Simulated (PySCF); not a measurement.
# What PBE and PBE-QIDH cost for TiSiNH4Br3

TiSiNH4Br3 has 10 atoms, and is taken here as neutral and with spin multiplicity 1. A run at the PBE-QIDH/def2-TZVPP level (337 basis functions) took 20 s in PySCF, on 8 threads of an Intel Xeon Platinum 8375C (Ice Lake). Every run below took under five minutes.

Neighbour distances include: Ti–Br 2.33 to 2.34 Å, Ti–Si 3.19 Å, Ti–N 1.84 Å, Si–N 1.75 Å. Single points, run with PySCF 2.14.0. Settings: def2-TZVPP (337 functions); density fitting. Each one ran with 8 threads of an Intel Xeon Platinum 8375C (Ice Lake).

| Method | Energy (hartree) | HOMO–LUMO gap (eV) | Dipole (D) | Wall time | Notes |
| --- | --- | --- | --- | --- | --- |
| PBE-D4 | −8917.31095 | 2.86 | 2.54 | 21 s |  |
| SVWN5 | −8904.63009 | 2.78 | 2.62 | 15 s |  |
| r²SCAN-D4 | −8918.77500 | 3.20 | 2.65 | 28 s |  |
| B3LYP-D4 | −8919.03295 | 4.53 | 2.64 | 19 s |  |
| PBE0-D4 | −8917.61007 | 4.99 | 2.67 | 19 s |  |
| ωB97M-V | −8918.33752 | 9.24 | 2.74 | 62 s |  |
| PBE-QIDH | −8916.34772 | – | – | 20 s | 53 frozen orbitals |

With matching settings and hardware, r²SCAN-D4 took about 1.3 times as long as PBE-D4, ωB97M-V about 2.9 times and PBE-QIDH about as long.

The PBE-QIDH run was launched with `python input.py`.

Each time is the wall time of a single run on a host shared with other jobs, which makes it rough. Results belong to these settings; their convergence is not shown here.
